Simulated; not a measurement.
# The cost of calculations on SbH2SeF

SbH2SeF (SMILES [F][SbH][SeH]) has 5 atoms, and is taken here as neutral and with spin multiplicity 1. A run at the CCSD(T)/def2-TZVPP level (157 basis functions) took 56 s, on 2 threads of an AMD EPYC 7B13 (Zen 3). Every run below took under a minute.

Neighbour distances: Sb–Se 2.54 Å, Sb–F 1.92 Å, Sb–H 1.71 Å, Se–H 1.47 Å. Single points, computed with an electronic-structure code. Settings: core potential. Hardware for each run: 2 threads of an AMD EPYC 7B13 (Zen 3).

| Method | Basis | Energy (hartree) | Correlation energy (hartree) | HOMO–LUMO gap (eV) | Dipole (D) | Wall time | Notes |
| --- | --- | --- | --- | --- | --- | --- | --- |
| BLYP-D4 | def2-TZVPP (157 functions) | −2742.93897 | – | 3.99 | – | 1.6 s |  |
| revPBE-D4 | def2-TZVPP (157 functions) | −2742.77359 | – | 4.11 | – | 1.4 s |  |
| B97M-V | def2-TZVPP (157 functions) | −2742.47241 | – | 4.56 | – | 7.0 s |  |
| r²SCAN-D4 | def2-TZVPP (157 functions) | −2742.99045 | – | 4.56 | 2.16 | 3.5 s | also forces |
| HSE06-D4 | def2-TZVPP (157 functions) | −2742.57248 | – | 5.21 | – | 2.5 s |  |
| PBE0-D4 | def2-TZVPP (157 functions) | −2742.57542 | – | 5.97 | – | 2.3 s |  |
| r²SCANh-D4 | def2-TZVPP (157 functions) | −2742.96740 | – | 5.25 | – | 3.5 s |  |
| PBE-QIDH | def2-TZVPP (157 functions) | −2742.03958 | – | – | – | 4.2 s | 14 frozen orbitals |
| MP2 | def2-QZVPP (288 functions) | −2741.29498 | −1.44150 | – | – | 12 s | 14 frozen orbitals |
| RPA@PBE | def2-TZVPP (157 functions) | −2741.02100 | −1.28022 | – | – | 3.8 s | 14 frozen orbitals |
| CCSD(T) | def2-TZVPP (157 functions) | −2740.70037 | −0.90325 | – | – | 56 s | 14 frozen orbitals |

On like hardware and at like settings, PBE-QIDH/def2-TZVPP took about 2.7 times as long as BLYP-D4/def2-TZVPP, RPA@PBE/def2-TZVPP about 2.4 times and CCSD(T)/def2-TZVPP about 36 times. No ratio to BLYP-D4/def2-TZVPP is drawn for r²SCAN-D4/def2-TZVPP or MP2/def2-QZVPP, since the runs differ in settings.

The CCSD(T)/def2-TZVPP run was launched with `dft run in.yaml --threads 2 --pin off --events-out ev --progress --plain --max-ram 4352MiB`.

Each time is the wall time of a single run on a shared host, where other jobs can slow it. The times of the program are those of a development build of December 2026. Unless noted, its times include a search for a lower state from other starts. The results hold for the settings shown, and need not be converged.
